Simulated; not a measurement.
# What LDA and CCSD(T) cost for CH4ClInO2

CH4ClInO2 (SMILES O[CH2][In]([OH])[Cl]) has 9 atoms, and is taken here as neutral and with spin multiplicity 1. A run at the CCSD(T)/def2-TZVPP level (241 basis functions) finished in 4.0 min, on 4 threads of an Arm Neoverse V2. Every run below took under five minutes.

Neighbour distances include: In–Cl 2.38 Å, In–O 1.97 Å, In–C 2.17 Å, C–O 1.40 Å. Single points, run with an electronic-structure code. Settings: core potential. Each one ran with 4 threads of an Arm Neoverse V2.

| Method | Basis | Energy (hartree) | Correlation energy (hartree) | HOMO–LUMO gap (eV) | Dipole (D) | Wall time | Notes |
| --- | --- | --- | --- | --- | --- | --- | --- |
| LDA | def2-TZVPP (241 functions) | −838.20148 | – | 3.95 | – | 1.3 s |  |
| BLYP-D4 | def2-TZVPP (241 functions) | −841.37647 | – | 3.92 | – | 2.3 s |  |
| B97M-V | def2-TZVPP (241 functions) | −841.28493 | – | 4.35 | – | 10 s |  |
| r²SCAN-D4 | def2-TZVPP (241 functions) | −841.39726 | – | 4.49 | 2.14 | 5.5 s | also forces |
| HSE06-D4 | def2-TZVPP (241 functions) | −841.07778 | – | 5.36 | – | 3.4 s |  |
| PBE0-D4 | def2-TZVPP (241 functions) | −841.09586 | – | 6.12 | – | 3.1 s |  |
| r²SCANh-D4 | def2-TZVPP (241 functions) | −841.36912 | – | 5.28 | – | 5.5 s |  |
| B2PLYP | def2-TZVPP (241 functions) | −840.97422 | – | – | – | 6.5 s | 12 frozen orbitals |
| MP2 | def2-QZVPP (443 functions) | −840.19438 | −1.39313 | – | – | 19 s | 12 frozen orbitals |
| RPA@PBE | def2-TZVPP (241 functions) | −840.43094 | −1.72822 | – | – | 8.0 s | 12 frozen orbitals |
| CCSD(T) | def2-TZVPP (241 functions) | −839.97352 | −1.19565 | – | – | 4.0 min | 12 frozen orbitals |

At the same numerical settings on the same kind of machine, B2PLYP/def2-TZVPP took about 5.0 times as long as LDA/def2-TZVPP, RPA@PBE/def2-TZVPP about 6.2 times and CCSD(T)/def2-TZVPP about 180 times. No ratio to LDA/def2-TZVPP is drawn for r²SCAN-D4/def2-TZVPP or MP2/def2-QZVPP, since the runs differ in settings.

The CCSD(T)/def2-TZVPP run was launched with `dft run in.yaml --threads 4 --pin off --events-out ev --progress --plain --max-ram 10444MiB`.

Times are wall-clock times, each measured once on a host shared with other jobs, which makes it rough. The program was a development build of December 2026, and later builds may differ in speed. Unless noted, its times include a search for a lower state from other starts. Results belong to these settings; their convergence is not shown here.
